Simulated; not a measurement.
# Timings for Sr3B2: PBE and r²SCAN

The system is a crystal of composition Sr3B2. A run at the r²SCAN level (10 atoms, 6×6×4 k mesh) finished in 17 s, on 1 thread of an Intel Xeon 6975P-C (Granite Rapids).

Cell: 10 atoms, space group P6_3/mmc, edges of 5.014, 5.014 and 12.032 Å, angles of 90°, 90° and 120°, 26.19 Å³ per atom. Single points with forces and stress, computed with an electronic-structure code. Settings: no spin polarisation. Each one ran with 1 thread of an Intel Xeon 6975P-C (Granite Rapids).
- PBE (plane waves to 420 eV with PAW; 6×6×2 mesh): 4.8 s; no gap, pressure 0.0 GPa, largest force 0.014 eV/Å
- r²SCAN (plane waves to 500 eV with PAW; 6×6×4 mesh): 17 s; no gap, pressure −0.2 GPa, largest force 0.228 eV/Å

No cost ratio is given, since the runs differ in settings.

The r²SCAN run was launched with `dft run input.yaml --threads 1 --pin off --max-ram 2560MiB --backend cpu --events-out ev --progress --plain --runs-dir out`.

Each time is the wall time of a single run on a host shared with other jobs, which makes it rough. The program was a development build of December 2026, and later builds may differ in speed. Results belong to these settings; their convergence is not shown here.
